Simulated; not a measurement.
# Timings for BSi2H5O: HF and r²SCAN

BSi2H5O (SMILES BO[Si][SiH3]) has 9 atoms, and is taken here as neutral and with spin multiplicity 1. A run at the r²SCAN-D4/def2-SVP level (89 basis functions) finished in 1.4 s, on 2 threads of an Arm Neoverse V1. Every run below took under ten seconds.

Neighbour distances include: Si–Si 2.29 Å, Si–O 1.62 Å, B–O 1.31 Å, Si–H 1.47 to 1.48 Å. Single points, computed with an electronic-structure code. Hardware for each run: 2 threads of an Arm Neoverse V1.
- r²SCAN-D4 (def2-SVP, 89 functions; no search from other starts): 1.4 s; energy −681.68351 hartree
- HF (STO-3G, 33 functions): 0.12 s; energy −672.35250 hartree

No ratio is drawn from the two times, since the runs differ in settings.

The r²SCAN-D4/def2-SVP run was launched with `dft run input.yaml --threads 2 --pin off --max-ram 4350MiB --events-out events.jsonl --progress --plain --runs-dir runs`.

Each time is the wall time of a single run on a shared host, where other jobs can slow it. The times of the program are those of a development build of December 2026. Unless noted, its times include a search for a lower state from other starts. The results hold for the settings shown, and need not be converged.
